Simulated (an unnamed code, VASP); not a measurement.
# What PBE and HSE06 cost for CrN

The system is a crystal of composition CrN. A run at the HSE06 level (2 atoms, 6×6×6 k mesh) took 32 min in VASP, with 1 MPI rank on an Intel Xeon.

Starting cell: 2 atoms, space group Pm-3m, edges of 2.508 Å, angles of 90°, 7.89 Å³ per atom. Relaxations of cell and atoms, run with the unnamed code. Settings: spin-polarised.

| Method | Basis | k mesh | Relaxed volume (Å³/atom) | Gap (eV) | Net moment (μB) | Notes |
| --- | --- | --- | --- | --- | --- | --- |
| PBE | PAW, 420 eV | 22×22×22 | 7.89 | none | 0.89 | also populations and fields on a grid |
| r²SCAN | PAW, 500 eV | 11×11×11 | 7.82 | none | 1.07 |  |
| PBEsol0 | PAW, 420 eV | 6×6×6 | 7.47 | none | 1.11 | also fields on a grid |

No ratio to PBE is drawn for r²SCAN or PBEsol0, since the runs differ in hardware and settings.

The cell is the same as at the start above. Single points with populations, computed with VASP 6.6.1. Settings: spin-polarised.

| Method | Basis | k mesh | Gap (eV) | Pressure (GPa) | Net moment (μB) | Wall time | Hardware |
| --- | --- | --- | --- | --- | --- | --- | --- |
| PBE | PAW (Cr_pv, N), 520 eV | 22×22×22 | none | 0.4 | 0.90 | 1.9 min | 1 MPI rank, Intel Xeon Platinum 8488C (Sapphire Rapids) |
| r²SCAN | PAW (Cr_pv, N), 660 eV | 6×6×6 | none | −1.5 | 1.10 | 51 s | 1 MPI rank, AMD EPYC (Zen 5) |
| HF | PAW (Cr_pv, N), 520 eV | 6×6×6 | none | 102.2 | 3.00 | 1.7 h | 1 MPI rank, Intel Xeon (Emerald Rapids) |
| HSE06 | PAW (Cr_pv, N), 520 eV | 6×6×6 | none | −7.0 | 1.11 | 32 min | 1 MPI rank, Intel Xeon |

No ratio to PBE is drawn for r²SCAN or HSE06, since the runs differ in hardware and settings. The times of r²SCAN, HF and HSE06 include a first step with PBE, which took 12 s, 13 s and 8.5 s.

Each step of the HSE06 run was launched with `mpirun -np 1 vasp_std > vasp.out`.

Each time is the wall time of a single run on a host shared with other jobs, which makes it rough. Some runs may not have reached the lowest state. The results hold for the settings shown, and need not be converged.
